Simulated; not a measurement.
# What r²SCAN and CCSD(T) cost for C2H7GeNSi

C2H7GeNSi (SMILES C#[C][GeH]([NH2])[SiH3]) has 12 atoms, and is taken here as neutral and with spin multiplicity 1. A run at the CCSD(T)/def2-SVP level (127 basis functions) needed 8.7 s, on 2 threads of an AMD EPYC 9R45 (Zen 5). Every run below took under ten seconds.

Neighbour distances include: Ge–Si 2.40 Å, Ge–N 1.85 Å, Ge–C 1.92 Å, C–C 1.22 Å. Single points, computed with an electronic-structure code. Each run used 2 threads of an AMD EPYC 9R45 (Zen 5).

| Method | Basis | Energy (hartree) | Correlation energy (hartree) | Wall time | Notes |
| --- | --- | --- | --- | --- | --- |
| MP2 | def2-TZVPP (281 functions) | −2499.47797 | −0.90097 | 4.5 s | 17 frozen orbitals |
| CCSD(T) | def2-SVP (127 functions) | −2498.87665 | −0.82590 | 8.7 s | 17 frozen orbitals |

No cost ratio is given, since the runs differ in settings.

Another geometry was used too. Neighbour distances include: Ge–Si 2.34 Å, Ge–N 1.83 Å, Ge–C 1.91 Å, C–C 1.20 Å. Single point, computed with an electronic-structure code. Settings: def2-SVP (127 functions); no search from other starts. r²SCAN-D4 took 1.0 s on 2 threads of an AMD EPYC 9R45 (Zen 5). Result: energy −2501.03769 hartree, HOMO–LUMO gap 5.03 eV.

The CCSD(T)/def2-SVP run was launched with `dft run input.yaml --threads 2 --pin off --max-ram 5220MiB --events-out events.jsonl --progress --plain --runs-dir runs`.

Each time is the wall time of a single run on a host shared with other jobs, which makes it rough. The times of the program are those of a development build of December 2026. Unless noted, its times include a search for a lower state from other starts. Results belong to these settings; their convergence is not shown here.
